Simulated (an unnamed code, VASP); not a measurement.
# Timings for CrTlF3: PBE and r²SCAN

The system is a crystal of composition CrTlF3. A relaxation of cell and atoms at the r²SCAN level (5 atoms, 4×4×4 k mesh) needed 9.0 min in VASP, with 1 MPI rank on an AMD EPYC (Zen 5).

Starting cell: 5 atoms, space group Pm-3m, edges of 4.256 Å, angles of 90°, 15.41 Å³ per atom. Relaxation of cell and atoms, computed with VASP 6.6.1. Further output: populations. Settings: plane waves to 660 eV with PAW (Cr_pv, F, Tl_d); a 4×4×4 k mesh; spin-polarised. r²SCAN took 9.0 min with 1 MPI rank on an AMD EPYC (Zen 5). Result: relaxed volume 14.71 Å³/atom, no gap, net moment 4.00 μB.

The time of r²SCAN includes a first relaxation with PBE, which took 58 s.

Starting cell: 10 atoms, space group Pm-3m, edges of 4.320, 4.320 and 8.641 Å, angles of 90°, 16.13 Å³ per atom. Relaxation of cell and atoms, run with the unnamed code. Further output: DOS, Bader charges, populations and fields on a grid. Settings: plane waves to 420 eV with PAW; a 6×6×3 k mesh; spin-polarised; symmetry off; started from an earlier run; PBE+U (U = 5.02 eV on Cr). Result: relaxed volume 16.26 Å³/atom, gap 1.94 eV, net moment 8.00 μB.

Each step of the r²SCAN run was launched with `mpirun -np 1 vasp_std > vasp.out`.

Times are wall-clock times, each measured once on a shared host, where other jobs can slow it. Gaps are read on the k mesh, which can miss the band edges. The results hold for the settings shown, and need not be converged.
